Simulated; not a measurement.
# How long does RPA@PBE take for CH6B7O?

CH6B7O has 15 atoms, and is taken here with a charge of −1 and with spin multiplicity 1. A run at the RPA@PBE/def2-SVPD level (231 basis functions) took 5.5 s, on 4 threads of an Intel Xeon 6975P-C (Granite Rapids), building on an earlier run.

Neighbour distances: C–O 1.17 Å, B–C 1.45 Å, B–B 1.65 to 1.86 Å, B–H 1.21 to 1.22 Å. Single points, run with an electronic-structure code. Settings: no search from other starts; started from an earlier run. Each one ran with 4 threads of an Intel Xeon 6975P-C (Granite Rapids).

| Method | Basis | Energy (hartree) | Correlation energy (hartree) | HOMO–LUMO gap (eV) | Wall time | Notes |
| --- | --- | --- | --- | --- | --- | --- |
| BLYP-D4 | def2-TZVPD (390 functions) | −290.99948 | – | 2.59 | 4.9 s |  |
| revPBE-D4 | def2-TZVPD (390 functions) | −291.09546 | – | 2.60 | 4.3 s |  |
| r²SCAN-D4 | def2-TZVPD (390 functions) | −290.94862 | – | 2.90 | 7.0 s |  |
| PBE0-D4 | def2-TZVPD (390 functions) | −290.75758 | – | 4.46 | 7.0 s |  |
| B2PLYP | def2-TZVPD (390 functions) | −290.82427 | – | – | 16 s | 9 frozen orbitals |
| MP2 | def2-SVPD (231 functions) | −289.84322 | −1.03046 | – | 3.4 s | 9 frozen orbitals |
| RPA@PBE | def2-SVPD (231 functions) | −290.37562 | −1.62975 | – | 5.5 s | 9 frozen orbitals |

No ratio to BLYP-D4/def2-TZVPD is drawn for the higher levels, because of different settings or a start from an earlier run.

The RPA@PBE/def2-SVPD run was launched with `dft run in.yaml --threads 4 --pin off --events-out ev --progress --plain --max-ram 4787MiB`.

Times are wall-clock times, each measured once on a shared host, where other jobs can slow it. The program was a development build of December 2026, and later builds may differ in speed. Results belong to these settings; their convergence is not shown here.
